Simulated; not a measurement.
# Nb2Si2 at 8 levels of theory: results, times and hardware

Nb2Si2 has 4 atoms, and is taken here as neutral and with spin multiplicity 3, which need not be its ground state. A run at the RPA@PBE/def2-TZVP level (154 basis functions) needed 5.5 s, on 4 threads of an Arm Neoverse V2, building on an earlier run. Every run below took under a minute.

Neighbour distances: Nb–Nb 2.05 Å, Nb–Si 2.56 Å, Si–Si 2.19 Å. Single points, run with an electronic-structure code. Settings: def2-TZVP (154 functions); unrestricted; no search from other starts; core potential; started from an earlier run. Hardware for each run: 4 threads of an Arm Neoverse V2.

| Method | Energy (hartree) | Correlation energy (hartree) | Wall time | Notes |
| --- | --- | --- | --- | --- |
| PBE-D4 | −692.54140 | – | 3.6 s |  |
| B97M-V | −692.60563 | – | 14 s |  |
| r²SCAN-D4 | −692.75507 | – | 21 s |  |
| LC-ωPBE | −692.47341 | – | 14 s |  |
| PBE0-D4 | −692.48262 | – | 11 s |  |
| ωB97X-V | −692.50449 | – | 40 s |  |
| PBE-QIDH | −692.12494 | – | 11 s | 10 frozen orbitals |
| RPA@PBE | −691.71212 | −1.47896 | 5.5 s | 10 frozen orbitals |

No ratio to PBE-D4 is drawn for the higher levels, because of a start from an earlier run. ⟨S²⟩ of the unrestricted determinant reaches 2.93, against 2.00 for a pure spin state.

The RPA@PBE run was launched with `dft run in.yaml --threads 4 --pin off --events-out ev --progress --plain --max-ram 3916MiB`.

Each time is the wall time of a single run on a shared host, where other jobs can slow it. The program was a development build of December 2026, and later builds may differ in speed. The results hold for the settings shown, and need not be converged.
